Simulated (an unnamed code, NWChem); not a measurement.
# What PBE and CCSD(T) cost for CH9AlOSi2

CH9AlOSi2 (SMILES [CH3][Al]([SiH3])[O][SiH3]) has 14 atoms, and is taken here as neutral and with spin multiplicity 1. A run at the CCSD(T)/def2-TZVPP level (314 basis functions) needed 8.2 min in the unnamed code, on 4 threads of an Intel Xeon Platinum 8259CL (Cascade Lake).

Neighbour distances include: Al–Si 2.46 Å, Si–O 1.62 Å, Al–O 1.69 Å, Al–C 1.94 Å. Single points, computed with the unnamed code. Each run used 4 threads of an Intel Xeon Platinum 8259CL (Cascade Lake).

| Method | Basis | Energy (hartree) | Correlation energy (hartree) | HOMO–LUMO gap (eV) | Dipole (D) | Wall time | Notes |
| --- | --- | --- | --- | --- | --- | --- | --- |
| PBE-D4 | def2-TZVPP (314 functions) | −939.74820 | – | 4.20 | 1.21 | 3.8 s | also forces |
| r²SCAN-D4 | def2-TZVPP (314 functions) | −940.18994 | – | 4.68 | 1.21 | 6.0 s | also forces |
| PBE0-D4 | def2-TZVPP (314 functions) | −939.84354 | – | 6.09 | – | 4.7 s |  |
| ωB97M-V | def2-TZVPP (314 functions) | −940.20822 | – | 9.75 | 1.20 | 16 s | also forces |
| ωB97X-V | def2-TZVPP (314 functions) | −940.16556 | – | 10.25 | – | 12 s |  |
| B2PLYP | def2-TZVPP (314 functions) | −939.88362 | – | – | – | 8.5 s | 17 frozen orbitals |
| MP2 | def2-QZVPP (594 functions) | −938.77430 | −0.79790 | – | – | 36 s | 17 frozen orbitals |
| CCSD(T) | def2-TZVPP (314 functions) | −938.78316 | −0.83827 | – | – | 8.2 min | 17 frozen orbitals |

With matching settings and hardware, r²SCAN-D4/def2-TZVPP took about 1.6 times as long as PBE-D4/def2-TZVPP, and ωB97M-V/def2-TZVPP about 4.3 times. No ratio to PBE-D4/def2-TZVPP is drawn for the other higher levels, since the runs differ in settings.

Neighbour distances include: Al–Si 2.46 Å, Si–O 1.62 Å, Al–O 1.69 Å, Al–C 1.94 Å. Single points with forces, computed with NWChem 7.3.0.

| Method | Basis | Energy (hartree) | HOMO–LUMO gap (eV) | Dipole (D) | Notes |
| --- | --- | --- | --- | --- | --- |
| TPSS | def2-SVP (127 functions) | −939.99603 | 4.55 | 1.14 |  |
| B3LYP | 6-31G* (105 functions) | −940.26107 | 5.78 | 1.09 | Cartesian functions |

The CCSD(T)/def2-TZVPP run was launched with `dft run in.yaml --threads 4 --pin off --events-out ev --progress --plain --max-ram 10444MiB`.

Times are wall-clock times, each measured once on a shared host, where other jobs can slow it. The unnamed code was a development build of December 2026, and later builds may differ in speed. Unless noted, its times include a search for a lower state from other starts. The results hold for the settings shown, and need not be converged.
